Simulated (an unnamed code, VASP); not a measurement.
What r²SCAN cost for Ga2GeO4

The system is a crystal of composition Ga2GeO4. A relaxation of cell and atoms at the r²SCAN+rVV10 level (7 atoms, 6×6×4 k mesh) took 65 min in VASP, with 1 MPI rank on an Intel Xeon.

Starting cell: 7 atoms, space group P-42m, edges of 4.366, 4.366 and 5.202 Å, angles of 90°, 14.17 Å³ per atom. Relaxation of cell and atoms, computed with VASP 6.6.1. Settings: plane waves to 660 eV with PAW (Ga_d, Ge_d, O); a 6×6×4 k mesh; no spin polarisation. r²SCAN+rVV10 took 65 min with 1 MPI rank on an Intel Xeon. Result: relaxed volume 14.10 Å³/atom, gap 1.62 eV.

The time of r²SCAN+rVV10 includes a first relaxation with PBE, which took 17 min.

Starting cell: 7 atoms, space group P-42m, edges of 4.217, 4.217 and 4.394 Å, angles of 90°, 11.16 Å³ per atom. Relaxation of cell and atoms, computed with the unnamed code. Settings: plane waves to 420 eV with PAW; a 6×6×6 k mesh; no spin polarisation; PBEsol. Result: relaxed volume 14.17 Å³/atom, gap 1.28 eV.

Each step of the r²SCAN+rVV10 run was launched with:
    mpirun -np 1 vasp_std > vasp.out

Times are wall-clock times, each measured once on a host shared with other jobs, which makes it rough. The unnamed code was a development build of December 2026. Gaps are read on the k mesh, which can miss the band edges. The results hold for the settings shown, and need not be converged.
